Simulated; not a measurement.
# The cost of calculations on TaH6O4Cl

TaH6O4Cl has 12 atoms, and is taken here as neutral and with spin multiplicity 1. A geometry optimisation at the B3LYP/def2-SVP level (136 basis functions) needed 99 s, on 4 threads of an Arm Neoverse V1.

Neighbour distances at the start: Ta–Cl 2.38 Å, Ta–O 1.89 to 1.98 Å, O–H 0.97 Å, H–H 0.72 Å. No bond of normal length joins TaH4O4Cl and H2, which come within 2.13 Å. Geometry optimisation, run with an electronic-structure code. Settings: def2-SVP (136 functions); core potential. B3LYP took 99 s on 4 threads of an Arm Neoverse V1. Result: energy −821.63082 hartree, dipole 1.15 D.

Neighbour distances at the start: Ta–Cl 2.46 Å, Ta–O 1.90 to 1.94 Å, O–H 0.97 to 0.98 Å, H–H 0.72 Å. No bond of normal length joins TaH4O4Cl and H2, which come within 2.58 Å. Geometry optimisation, computed with an electronic-structure code. Settings: def2-SVP (136 functions); core potential. PBE-D4 took 24 s on 4 threads of an Arm Neoverse V2. Result: energy −821.13230 hartree, dipole 2.21 D.

The B3LYP run was launched with `dft run input.yaml --threads 4 --pin off --max-ram 5120MiB --backend cpu --events-out ev --progress --plain --runs-dir out`.

Each time is the wall time of a single run on a host shared with other jobs, which makes it rough. The times of the program are those of a development build of December 2026. Unless noted, its times include a search for a lower state from other starts. Results belong to these settings; their convergence is not shown here.
